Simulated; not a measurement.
# CH6ClGaSn at 3 levels of theory: results, times and hardware

CH6ClGaSn has 10 atoms, and is taken here as neutral and with spin multiplicity 1. A run at the CCSD(T)/def2-SVP level (120 basis functions) needed 14 s, on 2 threads of an Intel Xeon 6975P-C (Granite Rapids). Every run below took under a minute.

Neighbour distances include: Ga–Sn 2.66 Å, Sn–Cl 2.61 Å, Ga–Cl 2.44 Å, Ga–C 1.96 Å. Single points, run with an electronic-structure code. Settings: core potential. Hardware for each run: 2 threads of an Intel Xeon 6975P-C (Granite Rapids).

| Method | Basis | Energy (hartree) | Correlation energy (hartree) | Wall time | Notes |
| --- | --- | --- | --- | --- | --- |
| MP2 | def2-TZVPP (255 functions) | −2638.46394 | −0.93700 | 8.1 s | 19 frozen orbitals |
| CCSD(T) | def2-SVP (120 functions) | −2637.74232 | −0.67308 | 14 s | 19 frozen orbitals |

No cost ratio is given, since the runs differ in settings.

Another geometry was used too. Neighbour distances include: Ga–Sn 3.08 Å, Sn–Cl 2.72 Å, Ga–Cl 2.15 Å, Ga–C 2.01 Å. Single point, computed with an electronic-structure code. Settings: def2-SVP (120 functions); no search from other starts; core potential. r²SCAN-D4 took 1.4 s on 2 threads of an Intel Xeon 6975P-C (Granite Rapids). Result: energy −2640.68675 hartree, HOMO–LUMO gap 3.35 eV.

The CCSD(T)/def2-SVP run was launched with `dft run input.yaml --threads 2 --pin off --max-ram 4350MiB --events-out events.jsonl --progress --plain --runs-dir runs`.

Each time is the wall time of a single run on a shared host, where other jobs can slow it. The times of the program are those of a development build of December 2026. Unless noted, its times include a search for a lower state from other starts. Results belong to these settings; their convergence is not shown here.
